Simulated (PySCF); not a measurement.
# How long does B3LYP take for TlS2?

TlS2 has 3 atoms, and is taken here with a charge of −1 and with spin multiplicity 1. A run at the B3LYP level (62 basis functions) took 1.4 s in PySCF, on 2 threads of an Arm Neoverse V1, building on an earlier run. Every run below took under ten seconds.

Neighbour distances: Tl–S 2.34 Å. Single points with forces, run with PySCF 2.14.0. Settings: Tl def2-SVP with ECP60, S def2-SVP (62 functions); density fitting; started from an earlier run. Each run used 2 threads of an Arm Neoverse V1.
- BLYP: 1.5 s; energy −968.72605 hartree, HOMO–LUMO gap 2.57 eV
- M06-L: 1.9 s; energy −968.86902 hartree, HOMO–LUMO gap 2.93 eV
- r²SCAN: 1.8 s; energy −968.78525 hartree, HOMO–LUMO gap 2.98 eV
- B3LYP: 1.4 s; energy −968.84436 hartree, HOMO–LUMO gap 4.08 eV

No ratio to BLYP is drawn for M06-L, r²SCAN or B3LYP, because of a start from an earlier run.

The B3LYP run was launched with `OMP_NUM_THREADS=2 python run.py`.

Times are wall-clock times, each measured once on a host shared with other jobs, which makes it rough. Results belong to these settings; their convergence is not shown here.
